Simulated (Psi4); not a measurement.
# How long does HSE06 take for C2H5S?

C2H5S (SMILES [CH2-]SC) has 8 atoms, and is taken here with a charge of −1 and with spin multiplicity 3, which need not be its ground state. A run at the HSE06/aug-cc-pVDZ level (118 basis functions) took 1.8 min in Psi4, on 1 thread of an Intel Xeon 6975P-C (Granite Rapids). Every run below took under five minutes.

Neighbour distances: C–S 1.76 to 1.87 Å, C–H 1.09 to 1.11 Å. Single points, computed with Psi4 1.11. Settings: unrestricted. Hardware for each run: 1 thread of an Intel Xeon 6975P-C (Granite Rapids).
- r²SCAN (aug-cc-pVDZ, 118 functions; also forces): 2.1 min; energy −477.23292 hartree
- HF (3-21G, 41 functions; also forces): 2.3 s; energy −473.51431 hartree
- B3LYP (6-31G*, 59 functions; Cartesian functions; also forces): 25 s; energy −477.19588 hartree
- HSE06 (aug-cc-pVDZ, 118 functions): 1.8 min; energy −477.09781 hartree
- ωB97X (aug-cc-pVDZ, 118 functions; also forces): 4.1 min; energy −477.21757 hartree

No ratio to r²SCAN/aug-cc-pVDZ is drawn for B3LYP/6-31G*, HSE06/aug-cc-pVDZ or ωB97X/aug-cc-pVDZ, because of different settings or possibly different loads on the hosts. The highest filled level lies above zero in at least one run, where the extra charge is then held only by the finite basis.

The HSE06/aug-cc-pVDZ run was launched with `psi4 -n 1 calc.in calc.out`.

Times are wall-clock times, each measured once on a host shared with other jobs, which makes it rough. Results belong to these settings; their convergence is not shown here.
